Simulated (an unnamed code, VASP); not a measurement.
# Timings for RhB2N3: PBEsol and r²SCAN

The system is a crystal of composition RhB2N3. A relaxation of cell and atoms at the r²SCAN+rVV10 level (6 atoms, 10×10×10 k mesh) needed 2.0 min in the unnamed code, on 2 threads of an Arm Neoverse V1.

Starting cell: 6 atoms, space group Immm, edges of 5.610 Å, angles of 155.4°, 101.4° and 83.9°, 11.82 Å³ per atom. Relaxation of cell and atoms, computed with the unnamed code. Settings: plane waves to 500 eV with PAW; a 10×10×10 k mesh; no spin polarisation. r²SCAN+rVV10 took 2.0 min on 2 threads of an Arm Neoverse V1. Result: relaxed volume 11.31 Å³/atom, no gap.

The cell is the same as at the start above. Single point with forces, stress and fields on a grid, run with VASP 6.6.1. Settings: plane waves to 600 eV with PAW (B, N, Rh_pv); a 10×10×10 k mesh; no spin polarisation; PBEsol. Result: no gap, pressure −0.2 GPa, largest force 0.056 eV/Å.

The r²SCAN+rVV10 run was launched with `dft run input.yaml --threads 2 --pin off --max-ram 2211MiB --backend cpu --events-out ev --progress --plain --runs-dir out`.

Times are wall-clock times, each measured once on a shared host, where other jobs can slow it. The times of the unnamed code are those of a development build of December 2026. Results belong to these settings; their convergence is not shown here.
